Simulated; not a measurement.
# CrAs2 at 2 levels of theory: results, times and hardware

The system is a crystal of composition CrAs2. A run at the r²SCAN level (6 atoms, 6×6×10 k mesh) needed 3.8 min, on 1 thread of an Intel Xeon 6975P-C (Granite Rapids). Every run below took under five minutes.

Cell: 6 atoms, space group Pnnm, edges of 5.409, 6.301 and 3.077 Å, angles of 90°, 17.48 Å³ per atom. Single points with forces, stress and populations, run with an electronic-structure code. Settings: a 6×6×10 k mesh; spin-polarised. Each one ran with 1 thread of an Intel Xeon 6975P-C (Granite Rapids).

| Method | Basis | Gap (eV) | Pressure (GPa) | Largest force (eV/Å) | Net moment (μB) | Wall time | Notes |
| --- | --- | --- | --- | --- | --- | --- | --- |
| PBE | PAW, 420 eV | none | 0.0 | 0.002 | 4.00 | 2.7 min | also bands on a path, DOS, Bader charges and fields on a grid |
| r²SCAN | PAW, 500 eV | none | −0.9 | 0.289 | 4.05 | 3.8 min |  |

No ratio is drawn from the two times, since the runs differ in settings.

The r²SCAN run was launched with `dft run input.yaml --threads 1 --pin off --max-ram 2560MiB --backend cpu --events-out ev --progress --plain --runs-dir out`.

Times are wall-clock times, each measured once on a shared host, where other jobs can slow it. The program was a development build of December 2026, and later builds may differ in speed. With spin, its times can include a search for a lower state. Some runs may not have reached the lowest state. The results hold for the settings shown, and need not be converged.
